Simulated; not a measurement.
# The cost of calculations on C2H19NSi9Zn

C2H19NSi9Zn has 32 atoms, and is taken here as neutral and with spin multiplicity 1. A run at the CCSD(T)/def2-SVP level (273 basis functions) took 10 s, on one NVIDIA H100 GPU and 11 threads of an AMD EPYC 7R13 (Zen 3).

Neighbour distances include: Zn–N 1.84 Å, Zn–C 1.94 Å, Si–Si 2.35 to 2.38 Å, Si–N 1.72 Å. Single points, computed with an electronic-structure code. Hardware for each run: one NVIDIA H100 GPU and 11 threads of an AMD EPYC 7R13 (Zen 3).

| Method | Basis | Energy (hartree) | Dipole (D) | Wall time | Notes |
| --- | --- | --- | --- | --- | --- |
| LDA | def2-TZVPP | −4512.90036 | 2.23 | 5.0 s | also forces |
| PBE-D4 | def2-TZVPP | −4525.72616 | 2.30 | 5.6 s | also forces |
| B97M-V | def2-TZVPP | −4526.46166 | 2.43 | 7.4 s | also forces |
| r²SCAN-D4 | def2-TZVPP | −4527.16023 | 2.27 | 6.4 s | also forces |
| B3LYP-D4 | def2-TZVPP | −4527.77669 | 2.25 | 6.2 s | also forces |
| PBE0-D4 | def2-TZVPP | −4526.01844 | 2.24 | 6.0 s | also forces |
| ωB97M-V | def2-TZVPP | −4527.08140 | 2.18 | 9.5 s | also forces |
| PBE-QIDH | def2-TZVPP | −4524.92999 | – | 8.7 s |  |
| MP2 | def2-TZVPP | −4521.81616 | – | 6.0 s |  |
| CCSD(T) | def2-SVP (273 functions) | −4520.19674 | – | 10 s |  |

No ratio to PBE-D4/def2-TZVPP is drawn for the higher levels, because of different settings or a GPU on a shared host.

Times are wall-clock times, each measured once on a shared host, where other jobs can slow it. Other jobs may have used the GPU too. The program was a development build of December 2026, and later builds may differ in speed. Unless noted, its times include a search for a lower state from other starts. Results belong to these settings; their convergence is not shown here.
